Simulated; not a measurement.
# C4H14CuO2S2 at 4 levels of theory: results, times and hardware

C4H14CuO2S2 has 23 atoms, and is taken here with a charge of +2 and with spin multiplicity 2. A run at the MP2/def2-SVP level (221 basis functions) took 14 s, on 4 threads of an Intel Xeon Platinum 8488C (Sapphire Rapids), building on an earlier run. Every run below took under a minute.

Neighbour distances include: Cu–S 2.34 Å, Cu–O 2.04 to 2.05 Å, C–S 1.82 to 1.84 Å, C–C 1.52 Å. Single points, run with an electronic-structure code. Settings: unrestricted; no search from other starts; started from an earlier run. Each run used 4 threads of an Intel Xeon Platinum 8488C (Sapphire Rapids).
- PBE-D4 (def2-SVP, 221 functions): 7.0 s; energy −2746.00695 hartree
- r²SCAN-D4 (def2-TZVP, 389 functions): 27 s; energy −2747.60836 hartree
- PBE0-D4 (def2-SVP, 221 functions): 10 s; energy −2746.10546 hartree
- MP2 (def2-SVP, 221 functions; 25 frozen orbitals): 14 s; energy −2743.63714 hartree, correlation energy −1.46922 hartree

No ratio to PBE-D4/def2-SVP is drawn for r²SCAN-D4/def2-TZVP, PBE0-D4/def2-SVP or MP2/def2-SVP, because of different settings or a start from an earlier run.

The MP2/def2-SVP run was launched with `dft run in.yaml --threads 4 --pin off --events-out ev --progress --plain --max-ram 9574MiB`.

Each time is the wall time of a single run on a host shared with other jobs, which makes it rough. The times of the program are those of a development build of December 2026. Results belong to these settings; their convergence is not shown here.
